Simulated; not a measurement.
CH12NPSi3 at 3 levels of theory: results, times and hardware

CH12NPSi3 (SMILES C[SiH2]N([SiH3])[SiH2]P) has 18 atoms, and is taken here as neutral and with spin multiplicity 1. A run at the CCSD(T)/def2-SVP level (160 basis functions) needed 30 s, on 4 threads of an Arm Neoverse V1.

Neighbour distances include: Si–P 2.29 Å, Si–N 1.76 to 1.77 Å, Si–C 1.88 Å, P–H 1.43 Å. Single points, computed with an electronic-structure code. Each run used 4 threads of an Arm Neoverse V1.

Method   Basis                       Energy (hartree)  Correlation energy (hartree)  Wall time  Notes
MP2      def2-TZVPP (398 functions)  −1307.94062       −0.92562                      14 s       22 frozen orbitals
CCSD(T)  def2-SVP (160 functions)    −1307.33086       −0.85907                      30 s       22 frozen orbitals

No ratio is drawn from the two times, since the runs differ in settings.

Another geometry was used too. Neighbour distances include: Si–P 2.24 Å, Si–N 1.74 to 1.75 Å, Si–C 1.90 Å, P–H 1.38 Å. Single point, computed with an electronic-structure code. Settings: def2-SVP (160 functions); no search from other starts. r²SCAN-D4 took 2.7 s on 4 threads of an Arm Neoverse V1. Result: energy −1309.36050 hartree.

The CCSD(T)/def2-SVP run was launched with:
    dft run input.yaml --threads 4 --pin off --max-ram 7830MiB --events-out events.jsonl --progress --plain --runs-dir runs

Times are wall-clock times, each measured once on a host shared with other jobs, which makes it rough. The program was a development build of December 2026, and later builds may differ in speed. Unless noted, its times include a search for a lower state from other starts. Results belong to these settings; their convergence is not shown here.
